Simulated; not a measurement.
# How long does MP2 take for C2H6FInO?

C2H6FInO (SMILES C[CH2][In]([OH])[F]) has 11 atoms, and is taken here as neutral and with spin multiplicity 3, which need not be its ground state. A run at the MP2/def2-TZVPP level (258 basis functions) finished in 81 s, on 4 threads of an Arm Neoverse V2. Every run below took under five minutes.

Neighbour distances include: In–F 1.67 Å, In–O 2.00 Å, In–C 2.04 Å, C–C 1.41 Å. The geometry need not be a minimum. Single point with forces, computed with an electronic-structure code. Settings: def2-SVPD (166 functions); unrestricted; core potential. BHLYP took 31 s on 4 threads of an Arm Neoverse V2. Result: energy −444.27167 hartree, dipole 2.52 D.

Another geometry was used too. Neighbour distances include: In–F 1.92 Å, In–O 2.07 Å, In–C 2.10 Å, C–C 1.47 Å. The geometry need not be a minimum. Single point with forces, run with an electronic-structure code. Settings: def2-TZVPP (258 functions); unrestricted; core potential. MP2 (13 frozen orbitals) took 81 s on 4 threads of an Arm Neoverse V2. Result: energy −443.59437 hartree, correlation energy −0.87657 hartree.

The MP2/def2-TZVPP run was launched with `dft run in.yaml --threads 4 --pin off --events-out ev --progress --plain --max-ram 10444MiB`.

Each time is the wall time of a single run on a shared host, where other jobs can slow it. The program was a development build of December 2026, and later builds may differ in speed. Unless noted, its times include a search for a lower state from other starts. The results hold for the settings shown, and need not be converged.
